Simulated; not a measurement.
# How long does CCSD(T) take for C2H8OSSi?

C2H8OSSi (SMILES C[SiH](S)CO) has 13 atoms, and is taken here as neutral and with spin multiplicity 1. A run at the CCSD(T)/def2-TZVPP level (289 basis functions) needed 4.8 min, on 4 threads of an Arm Neoverse V1. Every run below took under five minutes.

Neighbour distances include: Si–S 2.15 Å, Si–C 1.86 to 1.89 Å, C–O 1.41 Å, S–H 1.34 Å. Single points, run with an electronic-structure code. Each run used 4 threads of an Arm Neoverse V1.

| Method | Basis | Energy (hartree) | Correlation energy (hartree) | HOMO–LUMO gap (eV) | Dipole (D) | Wall time | Notes |
| --- | --- | --- | --- | --- | --- | --- | --- |
| PBE-D4 | def2-TZVPP (289 functions) | −843.55205 | – | 5.38 | 2.49 | 3.3 s | also forces |
| r²SCAN-D4 | def2-TZVPP (289 functions) | −843.92098 | – | 6.10 | 2.58 | 6.5 s | also forces |
| PBE0-D4 | def2-TZVPP (289 functions) | −843.62822 | – | 7.75 | – | 4.3 s |  |
| ωB97M-V | def2-TZVPP (289 functions) | −843.94166 | – | 11.67 | 2.59 | 16 s | also forces |
| ωB97X-V | def2-TZVPP (289 functions) | −843.90612 | – | 12.14 | – | 11 s |  |
| B2PLYP | def2-TZVPP (289 functions) | −843.68193 | – | – | – | 7.5 s | 13 frozen orbitals |
| MP2 | def2-QZVPP (551 functions) | −842.83465 | −0.96571 | – | – | 35 s | 13 frozen orbitals |
| CCSD(T) | def2-TZVPP (289 functions) | −842.83467 | −0.99335 | – | – | 4.8 min | 13 frozen orbitals |

With matching settings and hardware, r²SCAN-D4/def2-TZVPP took about 2.0 times as long as PBE-D4/def2-TZVPP, and ωB97M-V/def2-TZVPP about 4.8 times. No ratio to PBE-D4/def2-TZVPP is drawn for the other higher levels, since the runs differ in settings.

The CCSD(T)/def2-TZVPP run was launched with `dft run in.yaml --threads 4 --pin off --events-out ev --progress --plain --max-ram 10444MiB`.

Each time is the wall time of a single run on a host shared with other jobs, which makes it rough. The times of the program are those of a development build of December 2026. Unless noted, its times include a search for a lower state from other starts. Results belong to these settings; their convergence is not shown here.
